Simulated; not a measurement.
# The cost of calculations on BNH7O2F

BNH7O2F has 12 atoms, and is taken here as neutral and with spin multiplicity 1. A run at the CCSD(T)/def2-TZVPP level (253 basis functions) finished in 1.8 min, on 8 threads of an Arm Neoverse V2. Every run below took under five minutes.

Neighbour distances include: B–F 1.41 Å, B–O 1.40 to 1.43 Å, O–H 0.96 Å, N–H 1.01 to 1.24 Å. No bond of normal length joins BH3O2F and NH4, which come within 1.07 Å. The geometry comes from a search for a transition state. Single points, computed with an electronic-structure code. Each one ran with 8 threads of an Arm Neoverse V2.

| Method | Basis | Energy (hartree) | Correlation energy (hartree) | HOMO–LUMO gap (eV) | Wall time | Notes |
| --- | --- | --- | --- | --- | --- | --- |
| LDA | def2-TZVPP (253 functions) | −331.89621 | – | – | 0.65 s |  |
| PBE-D4 | def2-TZVPP (253 functions) | −334.00338 | – | – | 1.0 s |  |
| B97M-V | def2-TZVPP (253 functions) | −334.28139 | – | – | 3.9 s |  |
| r²SCAN-D4 | def2-TZVPP (253 functions) | −334.20633 | – | – | 1.9 s |  |
| HF | STO-3G (32 functions) | −327.89164 | – | – | 0.30 s |  |
| B3LYP-D4 | def2-TZVPP (253 functions) | −334.38728 | – | – | 1.1 s |  |
| PBE0-D4 | def2-TZVPP (253 functions) | −334.01192 | – | 7.40 | 1.4 s |  |
| ωB97M-V | def2-TZVPP (253 functions) | −334.24659 | – | – | 3.6 s |  |
| B2PLYP | def2-TZVPP (253 functions) | −334.14219 | – | – | 2.8 s | 5 frozen orbitals |
| MP2 | def2-QZVPP (495 functions) | −333.83115 | −1.20442 | – | 20 s | 5 frozen orbitals |
| RPA@PBE | def2-TZVPP (253 functions) | −334.28303 | −1.73136 | – | 3.0 s | 5 frozen orbitals |
| CCSD(T) | def2-TZVPP (253 functions) | −333.78734 | −1.17617 | – | 1.8 min | 5 frozen orbitals |

With matching settings and hardware, ωB97M-V/def2-TZVPP took about as long as B97M-V/def2-TZVPP, RPA@PBE/def2-TZVPP about 0.77 times as long and CCSD(T)/def2-TZVPP about 27 times as long. A ratio under one can come from fewer iterations or a quieter host. No ratio to B97M-V/def2-TZVPP is drawn for PBE0-D4/def2-TZVPP, B2PLYP/def2-TZVPP or MP2/def2-QZVPP, because of different settings or possibly different loads on the hosts.

The CCSD(T)/def2-TZVPP run was launched with `dft run in.yaml --threads 8 --pin off --events-out ev --progress --plain --max-ram 19148MiB`.

Times are wall-clock times, each measured once on a host shared with other jobs, which makes it rough. The times of the program are those of a development build of December 2026. Unless noted, its times include a search for a lower state from other starts. Results belong to these settings; their convergence is not shown here.
